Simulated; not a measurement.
The cost of calculations on MgTi2O4

The system is a crystal of composition MgTi2O4. A run at the r²SCAN level (7 atoms, 12×12×12 k mesh) needed 2.9 min, on 1 thread of an Intel Xeon 6975P-C (Granite Rapids).

Cell: 7 atoms, space group I-4m2, edges of 5.125 Å, angles of 132.8°, 132.8° and 69°, 10.17 Å³ per atom. Single points with forces, stress, bands on a path, DOS, Bader charges and populations, run with an electronic-structure code. Settings: a 12×12×12 k mesh; no spin polarisation. Each run used 1 thread of an Intel Xeon 6975P-C (Granite Rapids).

Method  Basis        Gap (eV)  Pressure (GPa)  Largest force (eV/Å)  Wall time  Notes
PBE     PAW, 420 eV  none      0.0             0.000                 1.9 min    also fields on a grid
r²SCAN  PAW, 500 eV  none      −4.8            0.144                 2.9 min

No ratio is drawn from the two times, since the runs differ in settings.

The r²SCAN run was launched with:
    dft run input.yaml --threads 1 --pin off --max-ram 2560MiB --backend cpu --events-out ev --progress --plain --runs-dir out

Times are wall-clock times, each measured once on a host shared with other jobs, which makes it rough. The program was a development build of December 2026, and later builds may differ in speed. The results hold for the settings shown, and need not be converged.
